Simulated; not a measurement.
# C2O3 at 2 levels of theory: results, times and hardware

C2O3 has 5 atoms, and is taken here as neutral and with spin multiplicity 1. A run at the r²SCAN-D4/def2-SVP level (70 basis functions) needed 2.5 s, on 1 thread of an Intel Xeon at 2.5 GHz (Skylake/Cascade Lake). Every run below took under ten seconds.

Neighbour distances: C–O 1.16 to 1.38 Å, C–C 1.88 Å. Single points, computed with an electronic-structure code. Each one ran with 1 thread of an Intel Xeon at 2.5 GHz (Skylake/Cascade Lake).

| Method | Basis | Energy (hartree) | Wall time | Notes |
| --- | --- | --- | --- | --- |
| r²SCAN-D4 | def2-SVP (70 functions) | −301.40061 | 2.5 s | no search from other starts |
| HF | STO-3G (25 functions) | −296.23904 | 0.33 s |  |

No ratio is drawn from the two times, since the runs differ in settings.

The r²SCAN-D4/def2-SVP run was launched with `dft run input.yaml --threads 1 --pin off --max-ram 2610MiB --events-out events.jsonl --progress --plain --runs-dir runs`.

Each time is the wall time of a single run on a host shared with other jobs, which makes it rough. The program was a development build of December 2026, and later builds may differ in speed. Unless noted, its times include a search for a lower state from other starts. The results hold for the settings shown, and need not be converged.
